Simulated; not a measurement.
How long does r²SCAN take for CH5AlSe2?

CH5AlSe2 (SMILES C1[Se][AlH2-][SeH+]1) has 9 atoms, and is taken here as neutral and with spin multiplicity 1. A run at the r²SCAN-D4/def2-SVP level (121 basis functions) needed 3.3 s, on 2 threads of an Intel Xeon Platinum 8488C (Sapphire Rapids). Every run below took under ten seconds.

Neighbour distances include: Al–Se 2.35 to 2.66 Å, C–Se 1.96 to 2.01 Å, Se–H 1.45 Å, Al–H 1.54 to 1.55 Å. Single points, run with an electronic-structure code. Each run used 2 threads of an Intel Xeon Platinum 8488C (Sapphire Rapids).

Method     Basis                     Energy (hartree)  Wall time  Notes
r²SCAN-D4  def2-SVP (121 functions)  −5085.91200       3.3 s      no search from other starts
HF         STO-3G (55 functions)     −5026.48662       0.82 s

No cost ratio is given, since the runs differ in settings.

The r²SCAN-D4/def2-SVP run was launched with:
    dft run input.yaml --threads 2 --pin off --max-ram 4350MiB --events-out events.jsonl --progress --plain --runs-dir runs

Each time is the wall time of a single run on a shared host, where other jobs can slow it. The program was a development build of December 2026, and later builds may differ in speed. Unless noted, its times include a search for a lower state from other starts. The results hold for the settings shown, and need not be converged.
